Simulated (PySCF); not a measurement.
# C6H16NPSi: results and run times by method

C6H16NPSi (SMILES CC1CCN([SiH](C)P)C1) has 25 atoms, and is taken here as neutral and with spin multiplicity 1. An NMR calculation at the PBE0/pcSseg-1 level (247 basis functions) needed 43 s in PySCF, on 1 thread of an Intel Xeon 6975P-C (Granite Rapids). Every run below took under a minute.

Neighbour distances include: Si–P 2.29 Å, Si–N 1.73 Å, Si–C 1.87 Å, C–N 1.46 Å. NMR calculations, computed with PySCF 2.14.0 (with in-house routines). Settings: pcSseg-1 (247 functions); density fitting. Each one ran with 1 thread of an Intel Xeon 6975P-C (Granite Rapids).

| Method | Mean C shielding (ppm) | Mean H shielding (ppm) | HOMO–LUMO gap (eV) | Wall time | Notes |
| --- | --- | --- | --- | --- | --- |
| CAM-B3LYP | 149.0 | 29.61 | 8.95 | 54 s |  |
| PBE0 | 150.9 | 29.50 | 6.70 | 43 s | also field gradients |

No ratio is drawn from the two times, since the runs differ in settings.

Times are wall-clock times, each measured once on a host shared with other jobs, which makes it rough. The results hold for the settings shown, and need not be converged.
